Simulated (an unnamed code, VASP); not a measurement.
# The cost of calculations on Cs2PbSnBr6

The system is an interface cell of composition Cs2PbSnBr6. A run at the HSE06 level (10 atoms, 4×4×1 k mesh) finished in the unnamed code, on one NVIDIA H100 GPU and 2 threads of an AMD EPYC 7R13 (Zen 3).

Cell: 10 atoms, edges of 5.750, 5.750 and 11.699 Å, angles of 90°. Single points with forces, populations and analysis of states, run with the unnamed code. Settings: a 4×4×1 k mesh; no spin polarisation. Each one ran with one NVIDIA H100 GPU and 2 threads of an AMD EPYC 7R13 (Zen 3).
- r²SCAN (plane waves to 500 eV with PAW): gap 0.84 eV, largest force 0.034 eV/Å
- HSE06 (plane waves to 420 eV with PAW): gap 1.13 eV, largest force 0.040 eV/Å

The cell is the same as above. Single points with forces and stress, run with VASP 6.6.1. Settings: no spin polarisation.
- PBEsol (plane waves to 400 eV with PAW (Br, Cs_sv, Pb_d, Sn_d); 5×5×2 mesh): 2.4 min with 1 MPI rank on an Intel Xeon; gap 1.32 eV, largest force 0.003 eV/Å
- r²SCAN (plane waves to 440 eV with PAW (Br, Cs_sv, Pb_d, Sn_d); 4×4×1 mesh): 4.2 min with 1 MPI rank on an Intel Xeon; gap 0.85 eV, largest force 0.035 eV/Å
- HSE06 (plane waves to 400 eV with PAW (Br, Cs_sv, Pb_d, Sn_d); 4×4×1 mesh; PRECFOCK = Fast): 9.3 min with 4 MPI ranks on an Intel Xeon Platinum 8488C (Sapphire Rapids); gap 1.14 eV, largest force 0.041 eV/Å

No ratio to PBEsol is drawn for r²SCAN or HSE06, since the runs differ in hardware or settings. The times of r²SCAN and HSE06 include a first step with PBE, which took 74 s and 31 s.

The HSE06 (unnamed code) run was launched with `dft run in.yaml --threads 2 --pin off --max-ram 20900MiB --runs-dir r --events-out ev --progress --plain --backend cuda --devices 0, --max-vram 18GiB`.

Each time is the wall time of a single run on a host shared with other jobs, which makes it rough. The unnamed code was a development build of December 2026. Gaps lie between the cell's highest filled and lowest empty level on the k mesh. The results hold for the settings shown, and need not be converged.
